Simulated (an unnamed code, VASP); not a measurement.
# The cost of calculations on GeF2

The system is a crystal of composition GeF2. A relaxation of cell and atoms at the r²SCAN+rVV10 level (3 atoms, 8×8×8 k mesh) needed 5.5 s in the unnamed code, on 2 threads of an Arm Neoverse V2.

Starting cell: 3 atoms, space group Fm-3m, edges of 3.856 Å, angles of 60°, 13.52 Å³ per atom. Relaxation of cell and atoms, computed with the unnamed code. Settings: plane waves to 500 eV with PAW; an 8×8×8 k mesh; no spin polarisation. r²SCAN+rVV10 took 5.5 s on 2 threads of an Arm Neoverse V2. Result: relaxed volume 13.54 Å³/atom, gap 4.18 eV.

The cell is the same as at the start above. Single point, run with VASP 6.6.1. Settings: plane waves to 600 eV with PAW (F, Ge_d); a 6×6×6 k mesh; no spin polarisation; PBEsol. Result: gap 3.69 eV, pressure −0.2 GPa.

The r²SCAN+rVV10 run was launched with `dft run input.yaml --threads 2 --pin off --max-ram 2211MiB --backend cpu --events-out ev --progress --plain --runs-dir out`.

Times are wall-clock times, each measured once on a shared host, where other jobs can slow it. The times of the unnamed code are those of a development build of December 2026. Gaps are read on the k mesh, which can miss the band edges. The results hold for the settings shown, and need not be converged.
